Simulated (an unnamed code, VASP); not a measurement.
# How long does r²SCAN take for Bi2Se3?

The system is a crystal of composition Bi2Se3. A relaxation of cell and atoms at the r²SCAN+rVV10 level (10 atoms, 4×4×4 k mesh) finished in 2.1 min in the unnamed code, on 4 threads of an Arm Neoverse V2.

Starting cell: 10 atoms, space group C2/c, edges of 7.146, 7.146 and 7.153 Å, angles of 99.2°, 99.2° and 118.4°, 30.52 Å³ per atom. Relaxation of cell and atoms, computed with the unnamed code. Settings: plane waves to 500 eV with PAW; a 4×4×4 k mesh; no spin polarisation. r²SCAN+rVV10 took 2.1 min on 4 threads of an Arm Neoverse V2. Result: relaxed volume 30.65 Å³/atom, gap 0.62 eV.

Starting cell: 10 atoms, space group C2/c, edges of 7.187, 7.187 and 7.154 Å, angles of 99.8°, 99.8° and 119.2°, 30.36 Å³ per atom. Relaxation of cell and atoms, run with VASP 6.6.1. Settings: plane waves to 500 eV with PAW (Bi_d, Se); a 4×4×4 k mesh; no spin polarisation; PBEsol. Result: relaxed volume 30.49 Å³/atom, gap 0.32 eV.

The r²SCAN+rVV10 run was launched with `dft run input.yaml --threads 4 --pin off --max-ram 4608MiB --backend cpu --events-out ev --progress --plain --runs-dir out`.

Each time is the wall time of a single run on a host shared with other jobs, which makes it rough. The times of the unnamed code are those of a development build of December 2026. Gaps are read on the k mesh, which can miss the band edges. Results belong to these settings; their convergence is not shown here.
